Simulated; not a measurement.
# The cost of calculations on InSiH3F2

InSiH3F2 has 7 atoms, and is taken here as neutral and with spin multiplicity 1. A run at the r²SCAN-D4/def2-SVP level (87 basis functions) finished in 5.4 s, on 1 thread of an AMD EPYC (Zen 3). Every run below took under ten seconds.

Neighbour distances: Si–F 1.61 to 1.64 Å, Si–H 1.44 Å. No bond of normal length joins SiH2F2, In and H, which come within 2.20 Å. Single points, run with an electronic-structure code. Hardware for each run: 1 thread of an AMD EPYC (Zen 3).

| Method | Basis | Energy (hartree) | HOMO–LUMO gap (eV) | Wall time | Notes |
| --- | --- | --- | --- | --- | --- |
| r²SCAN-D4 | def2-SVP (87 functions) | −680.90287 | 2.90 | 5.4 s | no search from other starts; core potential |
| HF | STO-3G (49 functions) | −6166.20994 | – | 1.6 s |  |

No cost ratio is given, since the runs differ in settings.

The r²SCAN-D4/def2-SVP run was launched with `dft run input.yaml --threads 1 --pin off --max-ram 2610MiB --events-out events.jsonl --progress --plain --runs-dir runs`.

Times are wall-clock times, each measured once on a shared host, where other jobs can slow it. The times of the program are those of a development build of December 2026. Unless noted, its times include a search for a lower state from other starts. The results hold for the settings shown, and need not be converged.
